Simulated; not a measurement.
# Timings for C7H13BS2: PBE, RPA@PBE and more

C7H13BS2 has 23 atoms, and is taken here as neutral and with spin multiplicity 1. A run at the RPA@PBE/def2-SVP level (213 basis functions) took 11 s, on 4 threads of an Arm Neoverse V1, building on an earlier run. Every run below took under a minute.

Neighbour distances include: C–S 1.70 Å, B–S 1.97 Å, C–C 1.40 to 1.50 Å, B–C 1.60 to 1.61 Å. Single points, run with an electronic-structure code. Settings: no search from other starts. Each run used 4 threads of an Arm Neoverse V1.

| Method | Basis | Energy (hartree) | Correlation energy (hartree) | HOMO–LUMO gap (eV) | Wall time | Notes |
| --- | --- | --- | --- | --- | --- | --- |
| PBE-D4 | def2-SVP (213 functions) | −1094.65511 | – | 2.20 | 4.5 s | started from an earlier run |
| r²SCAN-D4 | def2-TZVP (400 functions) | −1095.75411 | – | 2.44 | 18 s | started from an earlier run |
| HF | 6-31G (124 functions) | −1092.18423 | – | 9.36 | 1.6 s |  |
| B3LYP-D4 | 6-31G (124 functions) | −1095.76457 | – | 3.61 | 3.5 s |  |
| PBE0-D4 | def2-SVP (213 functions) | −1094.76769 | – | 3.87 | 7.0 s | started from an earlier run |
| MP2 | def2-SVP (213 functions) | −1093.28153 | −1.34007 | – | 5.5 s | 18 frozen orbitals; started from an earlier run |
| RPA@PBE | def2-SVP (213 functions) | −1094.06096 | −2.20135 | – | 11 s | 18 frozen orbitals; started from an earlier run |

With matching settings and hardware, B3LYP-D4/6-31G took about 2.1 times as long as HF/6-31G. No ratio to HF/6-31G is drawn for PBE0-D4/def2-SVP, MP2/def2-SVP or RPA@PBE/def2-SVP, since the runs differ in settings.

The RPA@PBE/def2-SVP run was launched with `dft run in.yaml --threads 4 --pin off --events-out ev --progress --plain --max-ram 6963MiB`.

Each time is the wall time of a single run on a host shared with other jobs, which makes it rough. The times of the program are those of a development build of December 2026. Results belong to these settings; their convergence is not shown here.
